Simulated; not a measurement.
# C4H6O at 11 levels of theory: results, times and hardware

C4H6O (SMILES C#CC(C)O) has 11 atoms, and is taken here as neutral and with spin multiplicity 1. A run at the CCSD(T)/def2-TZVPP level (239 basis functions) needed 98 s, on 4 threads of an Arm Neoverse V1. Every run below took under five minutes.

Neighbour distances: C–O 1.42 Å, C–C 1.20 to 1.52 Å, O–H 0.96 Å, C–H 1.06 to 1.10 Å. Single points, run with an electronic-structure code. Each one ran with 4 threads of an Arm Neoverse V1.

| Method | Basis | Energy (hartree) | Correlation energy (hartree) | HOMO–LUMO gap (eV) | Dipole (D) | Wall time | Notes |
| --- | --- | --- | --- | --- | --- | --- | --- |
| LDA | def2-TZVPP (239 functions) | −229.27155 | – | 5.84 | – | 1.0 s |  |
| revPBE-D4 | def2-TZVPP (239 functions) | −231.22795 | – | 5.98 | – | 1.6 s |  |
| B97M-V | def2-TZVPP (239 functions) | −231.25431 | – | 6.67 | – | 7.0 s |  |
| r²SCAN-D4 | def2-TZVPP (239 functions) | −231.13979 | – | 6.59 | 1.11 | 3.6 s | also forces |
| HSE06-D4 | def2-TZVPP (239 functions) | −230.99140 | – | 7.59 | – | 2.2 s |  |
| LC-ωPBE | def2-TZVPP (239 functions) | −231.11943 | – | 13.44 | – | 1.9 s |  |
| PBE0-D4 | def2-TZVPP (239 functions) | −231.00454 | – | 8.38 | – | 1.9 s |  |
| B2PLYP | def2-TZVPP (239 functions) | −231.08494 | – | – | – | 4.2 s | 5 frozen orbitals |
| MP2 | def2-QZVPP (465 functions) | −230.80475 | −0.94717 | – | – | 18 s | 5 frozen orbitals |
| RPA@PBE | def2-TZVPP (239 functions) | −231.21777 | −1.41798 | – | – | 4.0 s | 5 frozen orbitals |
| CCSD(T) | def2-TZVPP (239 functions) | −230.80306 | −0.95581 | – | – | 98 s | 5 frozen orbitals |

With matching settings and hardware, B2PLYP/def2-TZVPP took about 4.2 times as long as LDA/def2-TZVPP, RPA@PBE/def2-TZVPP about 4.0 times and CCSD(T)/def2-TZVPP about 98 times. No ratio to LDA/def2-TZVPP is drawn for r²SCAN-D4/def2-TZVPP or MP2/def2-QZVPP, since the runs differ in settings.

The CCSD(T)/def2-TZVPP run was launched with `dft run in.yaml --threads 4 --pin off --events-out ev --progress --plain --max-ram 10444MiB`.

Times are wall-clock times, each measured once on a host shared with other jobs, which makes it rough. The program was a development build of December 2026, and later builds may differ in speed. Unless noted, its times include a search for a lower state from other starts. The results hold for the settings shown, and need not be converged.
